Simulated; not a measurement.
# What PBE and r²SCAN cost for HfMo2As4

The system is a periodic cell of composition HfMo2As4. A run at the r²SCAN level (7 atoms, 10×6×6 k mesh) needed 7.1 min, on 1 thread of an Arm Neoverse V1. Every run below took under ten minutes.

Cell: 7 atoms, edges of 3.274, 6.424 and 6.454 Å, angles of 84.1°, 90° and 75.3°, 18.65 Å³ per atom. Single points with forces and stress, computed with an electronic-structure code. Settings: no spin polarisation. Hardware for each run: 1 thread of an Arm Neoverse V1.

| Method | Basis | k mesh | Gap (eV) | Pressure (GPa) | Largest force (eV/Å) | Wall time |
| --- | --- | --- | --- | --- | --- | --- |
| PBE | PAW, 420 eV | 8×4×4 | none | 0.1 | 0.029 | 69 s |
| r²SCAN | PAW, 500 eV | 10×6×6 | none | −1.8 | 0.232 | 7.1 min |

No cost ratio is given, since the runs differ in settings.

The r²SCAN run was launched with `dft run input.yaml --threads 1 --pin off --max-ram 2560MiB --backend cpu --events-out ev --progress --plain --runs-dir out`.

Times are wall-clock times, each measured once on a shared host, where other jobs can slow it. The program was a development build of December 2026, and later builds may differ in speed. The results hold for the settings shown, and need not be converged.
